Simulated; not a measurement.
CH7Si2 at 11 levels of theory: results, times and hardware

CH7Si2 (SMILES C[SiH][SiH3]) has 10 atoms, and is taken here as neutral and with spin multiplicity 2. A run at the CCSD(T)/def2-TZVPP level (213 basis functions) needed 30 s, on 4 threads of an AMD EPYC 9R45 (Zen 5). Every run below took under a minute.

Neighbour distances: Si–Si 2.33 Å, Si–C 1.88 Å, Si–H 1.49 Å, C–H 1.09 Å. Single points, computed with an electronic-structure code. Settings: unrestricted. Each run used 4 threads of an AMD EPYC 9R45 (Zen 5).

Method     Basis                       Energy (hartree)  Correlation energy (hartree)  Dipole (D)  Wall time  Notes
LDA        def2-TZVPP (213 functions)  −618.53395        –                             –           0.50 s
BLYP-D4    def2-TZVPP (213 functions)  −621.26176        –                             –           0.85 s
B97M-V     def2-TZVPP (213 functions)  −621.14051        –                             –           2.5 s
r²SCAN-D4  def2-TZVPP (213 functions)  −621.20947        –                             1.08        1.5 s      also forces
HSE06-D4   def2-TZVPP (213 functions)  −620.97913        –                             –           1.2 s
PBE0-D4    def2-TZVPP (213 functions)  −620.99602        –                             –           1.1 s
ωB97X-V    def2-TZVPP (213 functions)  −621.18073        –                             –           2.9 s
PBE-QIDH   def2-TZVPP (213 functions)  −620.81080        –                             –           1.5 s      11 frozen orbitals
MP2        def2-QZVPP (407 functions)  −620.27139        −0.44289                      –           5.5 s      11 frozen orbitals
RPA@PBE    def2-TZVPP (213 functions)  −620.56830        −0.80285                      –           1.4 s      11 frozen orbitals
CCSD(T)    def2-TZVPP (213 functions)  −620.29623        −0.48752                      –           30 s       11 frozen orbitals

No ratio to LDA/def2-TZVPP is drawn for the higher levels, because of different settings or searches for a lower state.

The CCSD(T)/def2-TZVPP run was launched with:
    dft run in.yaml --threads 4 --pin off --events-out ev --progress --plain --max-ram 10444MiB

Each time is the wall time of a single run on a host shared with other jobs, which makes it rough. The times of the program are those of a development build of December 2026. Unless noted, its times include a search for a lower state from other starts. Results belong to these settings; their convergence is not shown here.
